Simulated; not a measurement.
Timings for C2H6FO2: HF and r²SCAN

C2H6FO2 (SMILES [OH2+]COCF) has 11 atoms, and is taken here with a charge of +1 and with spin multiplicity 1. A run at the r²SCAN-D4/def2-SVP level (100 basis functions) took 1.3 s, on 2 threads of an Arm Neoverse V2. Every run below took under ten seconds.

Neighbour distances: C–F 1.38 Å, C–O 1.35 to 1.51 Å, O–H 0.98 to 1.00 Å, C–H 1.09 to 1.10 Å. Single points, run with an electronic-structure code. Each one ran with 2 threads of an Arm Neoverse V2.

Method     Basis                     Energy (hartree)  Wall time  Notes
r²SCAN-D4  def2-SVP (100 functions)  −329.38295        1.3 s      no search from other starts
HF         STO-3G (31 functions)     −323.81350        0.12 s

No cost ratio is given, since the runs differ in settings.

The r²SCAN-D4/def2-SVP run was launched with:
    dft run input.yaml --threads 2 --pin off --max-ram 4350MiB --events-out events.jsonl --progress --plain --runs-dir runs

Times are wall-clock times, each measured once on a shared host, where other jobs can slow it. The program was a development build of December 2026, and later builds may differ in speed. Unless noted, its times include a search for a lower state from other starts. Results belong to these settings; their convergence is not shown here.
